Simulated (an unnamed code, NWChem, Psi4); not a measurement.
# CH5BS: results and run times by method

CH5BS (SMILES CBS) has 8 atoms, and is taken here as neutral and with spin multiplicity 1.

Neighbour distances include: B–S 1.78 Å, B–C 1.56 Å, S–H 1.34 Å, C–H 1.09 to 1.10 Å. Single points, computed with NWChem 7.3.0.

| Method | Basis | Energy (hartree) | Dipole (D) | Wall time | Hardware |
| --- | --- | --- | --- | --- | --- |
| PBE-D3(BJ) | 6-31+G* | −463.88545 | – | 10 s | 1 thread, AMD EPYC 9R14 (Zen 4) |
| revPBE | 6-31G* (56 functions) | −464.06370 | 0.67 | 7.8 s | 1 thread, AMD EPYC 9R14 (Zen 4) |
| TPSS-D2 | STO-3G (24 functions) | −459.04867 | 0.80 | 3.9 s | 1 thread, Intel Xeon Platinum 8488C (Sapphire Rapids) |
| PBE0-D3(BJ) | def2-SVP | −463.78907 | – | 8.7 s | 1 thread, Intel Xeon Platinum 8488C (Sapphire Rapids) |

No ratio to PBE-D3(BJ)/6-31+G* is drawn for TPSS-D2/STO-3G or PBE0-D3(BJ)/def2-SVP, since the runs differ in hardware and settings.

The geometry is the same as above. Single points, computed with Psi4 1.11. Settings: 6-311+G** (104 functions). Each one ran with 1 thread of an Intel Xeon 6975P-C (Granite Rapids).

| Method | Energy (hartree) | Correlation energy (hartree) | HOMO–LUMO gap (eV) | Dipole (D) | Notes |
| --- | --- | --- | --- | --- | --- |
| HF | −463.04856 | – | 12.09 | 0.97 |  |
| MP2 | −463.43177 | −0.38322 | – | – | 7 frozen orbitals |

Neighbour distances at the start include: B–S 1.87 Å, B–C 1.52 Å, S–H 1.37 Å, C–H 1.06 to 1.15 Å. Geometry optimisations, computed with the unnamed code.

| Method | Basis | Energy (hartree) | Dipole (D) |
| --- | --- | --- | --- |
| PBE | 6-31G (41 functions) | −463.84426 | 1.04 |
| PBE0-D4 | def2-mTZVP (75 functions) | −463.97819 | 0.74 |

The MP2/6-311+G** run was launched with `psi4 input.in input.out -n 1`.

Each time is the wall time of a single run on a host shared with other jobs, which makes it rough. The unnamed code was a development build of December 2026. The results hold for the settings shown, and need not be converged.
